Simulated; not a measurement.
# CHBGe: results and run times by method

CHBGe (SMILES B=[C]=[Ge]) has 4 atoms, and is taken here as neutral and with spin multiplicity 1. A run at the CCSD(T)/def2-TZVPP level (124 basis functions) finished in 15 s, on 1 thread of an Intel Xeon at 2.5 GHz (Skylake/Cascade Lake). Every run below took under a minute.

Neighbour distances: Ge–C 1.77 Å, B–C 1.37 Å, B–H 1.18 Å. Single points, run with an electronic-structure code. Each run used 1 thread of an Intel Xeon at 2.5 GHz (Skylake/Cascade Lake).
- PBE0 (def2-TZVPD, 137 functions; also forces): 6.6 s; energy −2140.13937 hartree, HOMO–LUMO gap 4.65 eV, dipole 0.38 D
- CCSD(T) (def2-TZVPP, 124 functions; 11 frozen orbitals): 15 s; energy −2138.93302 hartree, correlation energy −0.50181 hartree

No cost ratio is given, since the runs differ in settings.

Another geometry was used too. Neighbour distances: Ge–C 1.79 Å, B–C 1.37 Å, B–H 1.15 Å. Single point, run with an electronic-structure code. Settings: def2-SVP (65 functions); no search from other starts. r²SCAN-D4 took 2.3 s on 1 thread of an Intel Xeon at 2.5 GHz (Skylake/Cascade Lake). Result: energy −2140.10963 hartree.

The CCSD(T)/def2-TZVPP run was launched with `dft run input.yaml --threads 1 --pin off --max-ram 2610MiB --events-out events.jsonl --progress --plain --runs-dir runs`.

Each time is the wall time of a single run on a host shared with other jobs, which makes it rough. The program was a development build of December 2026, and later builds may differ in speed. Unless noted, its times include a search for a lower state from other starts. The results hold for the settings shown, and need not be converged.
